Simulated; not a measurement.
Li3Co4O8 at 2 levels of theory: results, times and hardware

The system is a crystal of composition Li3Co4O8. A run at the r²SCAN level (15 atoms, 12×8×4 k mesh) needed 10 min, on 8 threads of an Intel Xeon Platinum 8488C (Sapphire Rapids).

Cell: 15 atoms, space group Pm, edges of 2.826, 4.899 and 9.725 Å, angles of 93.5°, 90° and 90°, 8.96 Å³ per atom. Single points with forces, stress, bands on a path, DOS, populations and fields on a grid, computed with an electronic-structure code. Settings: a 12×8×4 k mesh; spin-polarised. Each one ran with 8 threads of an Intel Xeon Platinum 8488C (Sapphire Rapids).

Method  Basis        Gap (eV)  Pressure (GPa)  Largest force (eV/Å)  Net moment (μB)  Wall time  Notes
PBE+U   PAW, 420 eV  none      1.0             0.164                 0.03             17 min     U = 5.3 eV on Co
r²SCAN  PAW, 500 eV  none      −7.2            –                     0.00             10 min

No ratio is drawn from the two times, since the runs differ in settings.

The r²SCAN run was launched with:
    dft run input.yaml --threads 8 --pin off --max-ram 20480MiB --backend cpu --events-out ev --progress --plain --runs-dir out

Each time is the wall time of a single run on a shared host, where other jobs can slow it. The program was a development build of December 2026, and later builds may differ in speed. With spin, its times can include a search for a lower state. Some runs may not have reached the lowest state. The results hold for the settings shown, and need not be converged.
